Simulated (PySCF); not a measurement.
# Timings for YbCl2: HF and ωB97X

YbCl2 has 3 atoms, and is taken here with a charge of +1 and with spin multiplicity 1. A run at the ωB97X level (69 basis functions) needed 2.6 s in PySCF, on 2 threads of an Arm Neoverse V1, building on an earlier run. Every run below took under ten seconds.

Neighbour distances: Yb–Cl 2.33 Å. Single points with forces, computed with PySCF 2.14.0. Settings: Yb lcecp-1-SVP with ECP59, Cl def2-SVP (69 functions); density fitting; 13 f electrons in the core, outside the multiplicity; started from an earlier run. Each run used 2 threads of an Arm Neoverse V1.

| Method | Energy (hartree) | HOMO–LUMO gap (eV) | Wall time |
| --- | --- | --- | --- |
| HF | −957.61386 | 10.91 | 1.1 s |
| ωB97X | −959.40540 | 9.97 | 2.6 s |

No ratio is drawn from the two times, because of a start from an earlier run.

The ωB97X run was launched with `OMP_NUM_THREADS=2 python run.py`.

Times are wall-clock times, each measured once on a host shared with other jobs, which makes it rough. Results belong to these settings; their convergence is not shown here.
